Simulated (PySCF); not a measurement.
The cost of calculations on C6H11O2

C6H11O2 (SMILES CCC(CC)=C([O-])O) has 19 atoms, and is taken here with a charge of −1 and with spin multiplicity 1. An NMR calculation at the PBE0/pcSseg-1 level (191 basis functions) needed 25 s in PySCF, on 1 thread of an Arm Neoverse V2. Every run below took under a minute.

Neighbour distances: C–O 1.26 to 1.41 Å, C–C 1.39 to 1.53 Å, O–H 0.96 Å, C–H 1.10 to 1.11 Å. NMR calculation, computed with PySCF 2.14.0 (with in-house routines). Settings: pcSseg-1 (191 functions); density fitting. PBE0 took 25 s on 1 thread of an Arm Neoverse V2. Result: mean C shielding 133.0 ppm, mean H shielding 30.01 ppm, HOMO–LUMO gap 4.88 eV.

The geometry is the same as above. Single point, computed with PySCF 2.14.0 (with in-house routines). Settings: ma-def2-SVP (199 functions); density fitting. ωB97X-D3(BJ) took 13 s on 1 thread of an Arm Neoverse V2. Result: energy −385.63581 hartree, HOMO–LUMO gap 6.74 eV.

Times are wall-clock times, each measured once on a shared host, where other jobs can slow it. Results belong to these settings; their convergence is not shown here.
